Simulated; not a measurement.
# VOF4: results and run times by method

VOF4 has 6 atoms, and is taken here as neutral and with spin multiplicity 2. A run at the PBE0-D4/def2-TZVPD level (248 basis functions) took 30 s, on 4 threads of an Arm Neoverse V1, building on an earlier run. Every run below took under five minutes.

Neighbour distances: V–F 1.81 Å, V–O 1.57 Å. Single points, computed with an electronic-structure code. Settings: def2-TZVPD (248 functions); unrestricted; no search from other starts; started from an earlier run. Hardware for each run: 4 threads of an Arm Neoverse V1.

| Method | Energy (hartree) | Wall time |
| --- | --- | --- |
| PBE-D4 | −1418.29460 | 19 s |
| r²SCAN-D4 | −1418.71521 | 2.5 min |
| PBE0-D4 | −1418.20243 | 30 s |

No ratio to PBE-D4 is drawn for r²SCAN-D4 or PBE0-D4, because of a start from an earlier run.

The PBE0-D4 run was launched with `dft run in.yaml --threads 4 --pin off --events-out ev --progress --plain --max-ram 3916MiB`.

Times are wall-clock times, each measured once on a host shared with other jobs, which makes it rough. The program was a development build of December 2026, and later builds may differ in speed. The results hold for the settings shown, and need not be converged.
